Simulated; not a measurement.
# Timings for C5H4N2S: r²SCAN, CCSD(T) and more

C5H4N2S (SMILES Cc1nc(C#N)cs1) has 12 atoms, and is taken here as neutral and with spin multiplicity 1. A run at the CCSD(T)/def2-SVP level (136 basis functions) needed 35 s, on 2 threads of an Arm Neoverse V2. Every run below took under a minute.

Neighbour distances: C–S 1.71 to 1.77 Å, C–N 1.16 to 1.37 Å, C–C 1.38 to 1.49 Å, C–H 1.09 to 1.10 Å. Single points, run with an electronic-structure code. Hardware for each run: 2 threads of an Arm Neoverse V2.

| Method | Basis | Energy (hartree) | Correlation energy (hartree) | Wall time | Notes |
| --- | --- | --- | --- | --- | --- |
| MP2 | def2-TZVPP (315 functions) | −699.54499 | −1.34746 | 12 s | 12 frozen orbitals |
| CCSD(T) | def2-SVP (136 functions) | −698.90222 | −1.18620 | 35 s | 12 frozen orbitals |

No ratio is drawn from the two times, since the runs differ in settings.

Another geometry was used too. Neighbour distances: C–S 1.71 to 1.77 Å, C–N 1.15 to 1.36 Å, C–C 1.37 to 1.48 Å, C–H 1.07 to 1.09 Å. Single point, computed with an electronic-structure code. Settings: def2-SVP (136 functions); no search from other starts. r²SCAN-D4 took 2.6 s on 2 threads of an Arm Neoverse V2. Result: energy −700.06753 hartree, HOMO–LUMO gap 4.34 eV.

The CCSD(T)/def2-SVP run was launched with `dft run input.yaml --threads 2 --pin off --max-ram 5220MiB --events-out events.jsonl --progress --plain --runs-dir runs`.

Each time is the wall time of a single run on a host shared with other jobs, which makes it rough. The program was a development build of December 2026, and later builds may differ in speed. Unless noted, its times include a search for a lower state from other starts. The results hold for the settings shown, and need not be converged.
